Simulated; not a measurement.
# C2H3BFN: results and run times by method

C2H3BFN (SMILES FB1CC=N1) has 8 atoms, and is taken here as neutral and with spin multiplicity 1. A geometry optimisation at the r²SCANh-D4/STO-3G level (28 basis functions) took 18 s, on 1 thread of an AMD EPYC 7R43 (Zen 3). Every run below took under a minute.

Neighbour distances at the start include: B–F 1.38 Å, C–N 1.38 Å, B–N 1.53 Å, C–C 1.45 Å. Geometry optimisations, computed with an electronic-structure code.

| Method | Basis | Energy (hartree) | Dipole (D) | Wall time | Hardware | Notes |
| --- | --- | --- | --- | --- | --- | --- |
| PBE-D4 | def2-SVP (85 functions) | −257.00131 | 2.64 | 26 s | 2 threads, Arm Neoverse V2 |  |
| r²SCANh-D4 | STO-3G (28 functions) | −253.95730 | 1.79 | 18 s | 1 thread, AMD EPYC 7R43 (Zen 3) | no search from other starts |

No ratio is drawn from the two times, since the runs differ in hardware and settings.

The r²SCANh-D4/STO-3G run was launched with `dft run input.yaml --threads 1 --pin off --max-ram 2048MiB --backend cpu --events-out ev --progress --plain --runs-dir out`.

Times are wall-clock times, each measured once on a shared host, where other jobs can slow it. The program was a development build of December 2026, and later builds may differ in speed. Unless noted, its times include a search for a lower state from other starts. The results hold for the settings shown, and need not be converged.
